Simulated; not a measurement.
What PBE and r²SCAN cost for ZrWSe3

The system is a crystal of composition ZrWSe3. A run at the r²SCAN level (10 atoms, 6×6×6 k mesh) needed 2.1 min, on 1 thread of an Arm Neoverse V1.

Cell: 10 atoms, space group R3c, edges of 7.151 Å, angles of 53.2°, 21.72 Å³ per atom. Single points with forces and stress, computed with an electronic-structure code. Settings: a 6×6×6 k mesh; no spin polarisation. Hardware for each run: 1 thread of an Arm Neoverse V1.

Method  Basis        Gap (eV)  Pressure (GPa)  Largest force (eV/Å)  Wall time  Notes
PBE     PAW, 420 eV  none      0.0             0.006                 9.0 min    also bands on a path, DOS, Bader charges and populations
r²SCAN  PAW, 500 eV  none      −1.3            0.104                 2.1 min

No ratio is drawn from the two times, since the runs differ in settings.

The r²SCAN run was launched with:
    dft run input.yaml --threads 1 --pin off --max-ram 2560MiB --backend cpu --events-out ev --progress --plain --runs-dir out

Each time is the wall time of a single run on a host shared with other jobs, which makes it rough. The times of the program are those of a development build of December 2026. The results hold for the settings shown, and need not be converged.
